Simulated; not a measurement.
# How long does HSE06 take for B12N11O?

The system is a supercell of composition B12N11O with a charge of −1 per cell. A run at the HSE06 level (24 atoms, 1×1×1 shifted k mesh) needed 3.6 s, on one NVIDIA H100 GPU and 4 threads of an AMD EPYC 7R13 (Zen 3). Every run below took under ten seconds.

Cell: 24 atoms, edges of 5.099, 5.099 and 7.649 Å, angles of 60°, 5.86 Å³ per atom. Single points with forces, populations and analysis of states, run with an electronic-structure code. Settings: a 1×1×1 shifted k mesh; no spin polarisation; symmetry off.
- r²SCAN (plane waves to 500 eV with PAW): 3.3 s on 4 threads of an AMD EPYC 7R13 (Zen 3); gap 4.18 eV, largest force 0.620 eV/Å
- HSE06 (plane waves to 420 eV with PAW): 3.6 s on one NVIDIA H100 GPU and 4 threads of an AMD EPYC 7R13 (Zen 3); gap 5.02 eV, largest force 0.501 eV/Å

No cost ratio is given, since the runs differ in hardware and settings. At one k point in this cell, the results of HSE06 may be off. The forces show that the atoms are well away from equilibrium.

The HSE06 run was launched with `dft run in.yaml --threads 4 --pin off --max-ram 42750MiB --runs-dir r --events-out ev --progress --plain --backend cuda --devices 0, --max-vram 37GiB`.

Times are wall-clock times, each measured once on a host shared with other jobs, which makes it rough. Other jobs may have used the GPU too. The program was a development build of December 2026, and later builds may differ in speed. Gaps lie between the cell's highest filled and lowest empty level on the k mesh. The 1×1×1 mesh is coarse, and a denser one would cost more. The results hold for the settings shown, and need not be converged.
